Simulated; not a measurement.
# How long does ωB97X take for InHSF2?

InHSF2 (SMILES [F][In]([F])[SH]) has 5 atoms, and is taken here as neutral and with spin multiplicity 3, which need not be its ground state. A run at the ωB97X/def2-mTZVP level (99 basis functions) needed 9.5 s, on 4 threads of an Arm Neoverse V2.

Neighbour distances: In–S 2.34 Å, In–F 1.93 Å, S–H 1.35 Å. Single point with forces, run with an electronic-structure code. Settings: def2-mTZVP (99 functions); restricted open-shell; density fitting; core potential. ωB97X took 9.5 s on 4 threads of an Arm Neoverse V2. Result: energy −788.61485 hartree, dipole 7.63 D.

Another geometry was used too. Neighbour distances: In–S 2.37 Å, In–F 1.95 Å, S–H 1.35 Å. Single point, run with an electronic-structure code. Settings: def2-SVP (77 functions); unrestricted; no search from other starts; core potential. r²SCAN-D4 took 3.3 s on 2 threads of an Intel Xeon Platinum 8488C (Sapphire Rapids). Result: energy −788.21680 hartree.

The ωB97X/def2-mTZVP run was launched with `dft run in.yaml --threads 4 --pin off --events-out ev --progress --plain --max-ram 10444MiB`.

Each time is the wall time of a single run on a shared host, where other jobs can slow it. The program was a development build of December 2026, and later builds may differ in speed. Unless noted, its times include a search for a lower state from other starts. Results belong to these settings; their convergence is not shown here.
